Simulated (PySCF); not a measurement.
How long does PBE0 take for C2HN2O3S2?

C2HN2O3S2 (SMILES O=S(=O)([O-])c1cnsn1) has 10 atoms, and is taken here with a charge of −1 and with spin multiplicity 1. An NMR calculation at the PBE0/pcSseg-1 level (172 basis functions) needed 52 s in PySCF, on 1 thread of an Intel Xeon at 2.5 GHz. Every run below took under a minute.

Neighbour distances include: S–O 1.45 to 1.46 Å, N–S 1.63 to 1.65 Å, C–S 1.82 Å, C–N 1.30 to 1.31 Å. NMR calculations, computed with PySCF 2.14.0 (with in-house routines). Settings: density fitting.

Method  Basis                     Mean C shielding (ppm)  Mean H shielding (ppm)  HOMO–LUMO gap (eV)  Wall time  Hardware
BLYP    3-21G (91 functions)      62.7                    25.18                   1.97                18 s       1 thread, Arm Neoverse N1
PBE0    pcSseg-1 (172 functions)  16.6                    23.10                   4.70                52 s       1 thread, Intel Xeon at 2.5 GHz

No ratio is drawn from the two times, since the runs differ in hardware and settings.

Times are wall-clock times, each measured once on a shared host, where other jobs can slow it. The results hold for the settings shown, and need not be converged.
